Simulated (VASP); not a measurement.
# What PBE and r²SCAN cost for Rb2BrF3

The system is a crystal of composition Rb2BrF3. A run at the r²SCAN level (6 atoms, 6×6×6 k mesh) finished in 17 min in VASP, with 1 MPI rank on an Intel Xeon.

Cell: 6 atoms, space group R-3m, edges of 6.284 Å, angles of 69.6°, 35.10 Å³ per atom. Single points with forces and stress, computed with VASP 6.6.1. Settings: a 6×6×6 k mesh; no spin polarisation. Hardware for each run: 1 MPI rank on an Intel Xeon.
- PBE (plane waves to 600 eV with PAW (Br, F, Rb_sv); also fields on a grid): 4.2 min; gap 3.55 eV, pressure 0.0 GPa, largest force 0.029 eV/Å
- r²SCAN (plane waves to 660 eV with PAW (Br, F, Rb_sv)): 17 min; gap 3.97 eV, pressure −0.7 GPa, largest force 0.211 eV/Å

No cost ratio is given, since the runs differ in settings. The time of r²SCAN includes a first step with PBE, which took 4.6 min.

Each step of the r²SCAN run was launched with `mpirun -np 1 vasp_std > vasp.out`.

Each time is the wall time of a single run on a shared host, where other jobs can slow it. Gaps are read on the k mesh, which can miss the band edges. The results hold for the settings shown, and need not be converged.
